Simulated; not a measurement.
# LiSnH2OCl: results and run times by method

LiSnH2OCl has 6 atoms, and is taken here as neutral and with spin multiplicity 1. A run at the CCSD(T)/def2-TZVPP level (170 basis functions) needed 69 s, on 2 threads of an Arm Neoverse V1.

Neighbour distances include: Sn–O 2.01 Å, Li–Cl 2.09 Å, Li–O 1.87 Å, Sn–H 1.78 Å. Single points, run with an electronic-structure code. Settings: def2-TZVPP (170 functions); core potential. Each run used 2 threads of an Arm Neoverse V1.
- PBE-D4: 2.2 s; energy −758.32006 hartree
- r²SCAN-D4: 4.7 s; energy −758.61891 hartree
- B3LYP-D4: 2.6 s; energy −758.72228 hartree
- PBE0-D4: 2.8 s; energy −758.36532 hartree, HOMO–LUMO gap 3.58 eV
- ωB97M-V: 10 s; energy −758.50798 hartree
- CCSD(T) (10 frozen orbitals): 69 s; energy −757.33342 hartree, correlation energy −0.84147 hartree

On like hardware and at like settings, r²SCAN-D4 took about 2.2 times as long as PBE-D4, ωB97M-V about 4.6 times and CCSD(T) about 32 times.

The CCSD(T) run was launched with `dft run in.yaml --threads 2 --pin off --events-out ev --progress --plain --max-ram 4352MiB`.

Each time is the wall time of a single run on a shared host, where other jobs can slow it. The program was a development build of December 2026, and later builds may differ in speed. Unless noted, its times include a search for a lower state from other starts. The results hold for the settings shown, and need not be converged.
